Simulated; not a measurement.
# Timings for W3O9: PBE, MP2 and more

W3O9 has 12 atoms, and is taken here with a charge of −1 and with spin multiplicity 2. A run at the MP2/def2-SVPD level (312 basis functions) needed 1.9 min, on 4 threads of an Intel Xeon at 2.5 GHz, building on an earlier run. Every run below took under five minutes.

Neighbour distances: W–W 2.79 to 3.15 Å, W–O 1.73 to 1.98 Å, O–O 1.46 Å. Single points, computed with an electronic-structure code. Settings: unrestricted; no search from other starts; core potential; started from an earlier run. Hardware for each run: 4 threads of an Intel Xeon at 2.5 GHz.

| Method | Basis | Energy (hartree) | Correlation energy (hartree) | Wall time | Notes |
| --- | --- | --- | --- | --- | --- |
| PBE-D4 | def2-SVPD (312 functions) | −877.89284 | – | 30 s |  |
| B97M-V | def2-SVP (222 functions) | −878.04035 | – | 55 s |  |
| B3LYP-D4 | def2-SVP (222 functions) | −878.35696 | – | 25 s |  |
| PBE0-D4 | def2-SVPD (312 functions) | −877.58937 | – | 77 s |  |
| MP2 | def2-SVPD (312 functions) | −875.71563 | −3.05003 | 1.9 min | 9 frozen orbitals |

No ratio to PBE-D4/def2-SVPD is drawn for the higher levels, because of different settings or a start from an earlier run.

The MP2/def2-SVPD run was launched with `dft run in.yaml --threads 4 --pin off --events-out ev --progress --plain --max-ram 6963MiB`.

Times are wall-clock times, each measured once on a shared host, where other jobs can slow it. The times of the program are those of a development build of December 2026. The results hold for the settings shown, and need not be converged.
